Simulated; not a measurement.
# C2H6CuN: results and run times by method

C2H6CuN has 10 atoms, and is taken here with a charge of −1 and with spin multiplicity 2. A run at the PBE0-D4/def2-TZVPD level (213 basis functions) finished in 11 s, on 4 threads of an Arm Neoverse V1, building on an earlier run. Every run below took under a minute.

Neighbour distances include: Cu–N 1.97 Å, Cu–C 1.87 Å, C–C 1.35 Å, N–H 1.03 Å. Single points, computed with an electronic-structure code. Settings: def2-TZVPD (213 functions); unrestricted; no search from other starts; started from an earlier run. Hardware for each run: 4 threads of an Arm Neoverse V1.
- PBE-D4: 5.5 s; energy −1774.73181 hartree
- r²SCAN-D4: 11 s; energy −1775.04634 hartree
- PBE0-D4: 11 s; energy −1774.72849 hartree

No ratio to PBE-D4 is drawn for r²SCAN-D4 or PBE0-D4, because of a start from an earlier run. The highest filled level lies above zero in at least one run, where the extra charge is then held only by the finite basis.

The PBE0-D4 run was launched with `dft run in.yaml --threads 4 --pin off --events-out ev --progress --plain --max-ram 3916MiB`.

Each time is the wall time of a single run on a shared host, where other jobs can slow it. The times of the program are those of a development build of December 2026. The results hold for the settings shown, and need not be converged.
